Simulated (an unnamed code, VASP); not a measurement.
# How long does HSE06 take for YZn7Ga15O32?

The system is a supercell of composition YZn7Ga15O32. A run at the HSE06 level (55 atoms, 1×1×1 shifted k mesh) took 28 s in the unnamed code, on one NVIDIA GB200 GPU and 8 threads of an Arm Neoverse V2.

Cell: 55 atoms, edges of 8.340 Å, angles of 90°, 10.55 Å³ per atom. Single point with forces, populations and analysis of states, computed with the unnamed code. Settings: plane waves to 420 eV with PAW; a 1×1×1 shifted k mesh; spin-polarised; symmetry off. HSE06 took 28 s on one NVIDIA GB200 GPU and 8 threads of an Arm Neoverse V2. Result: gap 0.75 eV, largest force 0.958 eV/Å, net moment 2.00 μB.

At one k point in this cell, the results of HSE06 may be off. The forces show that the atoms are well away from equilibrium.

Cell: 55 atoms, edges of 8.340 Å, angles of 90°, 10.55 Å³ per atom. Its atoms' positions may differ from those above. Single point with forces, stress and fields on a grid, computed with VASP 6.6.1. Settings: plane waves to 520 eV with PAW (Ga_d, O, Y_sv, Zn); a 1×1×1 shifted k mesh; no spin polarisation; symmetry off; PBEsol. Result: no gap, pressure 4.5 GPa, largest force 0.317 eV/Å.

The HSE06 run was launched with `dft run in.yaml --threads 8 --pin off --max-ram 118750MiB --runs-dir r --events-out ev --progress --plain --backend cuda --devices 0, --max-vram 170GiB`.

Each time is the wall time of a single run on a host shared with other jobs, which makes it rough. Other jobs may have used the GPU too. The times of the unnamed code are those of a development build of December 2026. With spin, its times can include a search for a lower state. Gaps lie between the cell's highest filled and lowest empty level on the k mesh. The 1×1×1 mesh is coarse, and a denser one would cost more. Results belong to these settings; their convergence is not shown here.
